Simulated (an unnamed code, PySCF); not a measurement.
BNH5: results and run times by method

BNH5 (SMILES B[NH3+]) has 7 atoms, and is taken here with a charge of +1 and with spin multiplicity 1. A run at the CCSD(T)/def2-QZVPP level (262 basis functions) needed 64 s in the unnamed code, on 4 threads of an Intel Xeon at 2.5 GHz (Skylake/Cascade Lake).

Neighbour distances: B–N 1.54 Å, N–H 1.02 to 1.03 Å, B–H 1.18 Å. Single points, computed with the unnamed code. Hardware for each run: 4 threads of an Intel Xeon at 2.5 GHz (Skylake/Cascade Lake).

Method     Basis                       Energy (hartree)  Correlation energy (hartree)  Wall time  Notes
LDA        def2-TZVPP                  −81.57821         –                             0.83 s
PBE-D4     def2-TZVPP                  −82.24668         –                             1.1 s
r²SCAN-D4  def2-TZVPP                  −82.31495         –                             2.1 s
B3LYP-D4   def2-TZVPP                  −82.38352         –                             1.4 s
PBE0-D4    def2-SVP (53 functions)     −82.17028         –                             0.64 s
ωB97M-V    def2-TZVPP                  −82.31955         –                             3.3 s
B2PLYP     def2-TZVPP                  −82.29597         –                             2.3 s      2 frozen orbitals
CCSD(T)    def2-TZVPP                  −82.19240         −0.35164                      5.6 s      2 frozen orbitals
CCSD(T)    def2-QZVPP (262 functions)  −82.21472         −0.36989                      64 s       2 frozen orbitals

With matching settings and hardware, ωB97M-V/def2-TZVPP took about 2.9 times as long as PBE-D4/def2-TZVPP, B2PLYP/def2-TZVPP about 2.0 times and CCSD(T)/def2-TZVPP about 4.9 times. No ratio to PBE-D4/def2-TZVPP is drawn for PBE0-D4/def2-SVP or CCSD(T)/def2-QZVPP, since the runs differ in settings.

Another geometry was used too. Neighbour distances: B–N 1.54 Å, N–H 1.03 to 1.04 Å, B–H 1.19 Å. Single points, computed with PySCF 2.14.0 (with in-house routines). Hardware for each run: 1 thread of an Arm Neoverse V1.

Method        Basis                         Energy (hartree)  Correlation energy (hartree)  HOMO–LUMO gap (eV)  Notes
HF            ma-def2-TZVP (100 functions)  −81.83704         –                             15.94               density fitting
ωB97X-D3(BJ)  def2-TZVP (92 functions)      −82.41456         –                             13.31               density fitting
MP2           ma-def2-TZVP (100 functions)  −82.14018         −0.30315                      –                   2 frozen orbitals
CCSD(T)       ma-def2-TZVP (100 functions)  −82.17876         −0.34172                      –                   2 frozen orbitals

No ratio to HF/ma-def2-TZVP is drawn for ωB97X-D3(BJ)/def2-TZVP, MP2/ma-def2-TZVP or CCSD(T)/ma-def2-TZVP, since the runs differ in settings. MP2/ma-def2-TZVP gives 89 % of the correlation energy of CCSD(T)/ma-def2-TZVP.

The CCSD(T)/def2-QZVPP run was launched with:
    dft run input.yaml --threads 4 --pin off --max-ram 10240MiB --backend cpu --events-out ev --progress --plain --runs-dir out

Each time is the wall time of a single run on a shared host, where other jobs can slow it. The unnamed code was a development build of December 2026, and later builds may differ in speed. Unless noted, its times include a search for a lower state from other starts. The results hold for the settings shown, and need not be converged.
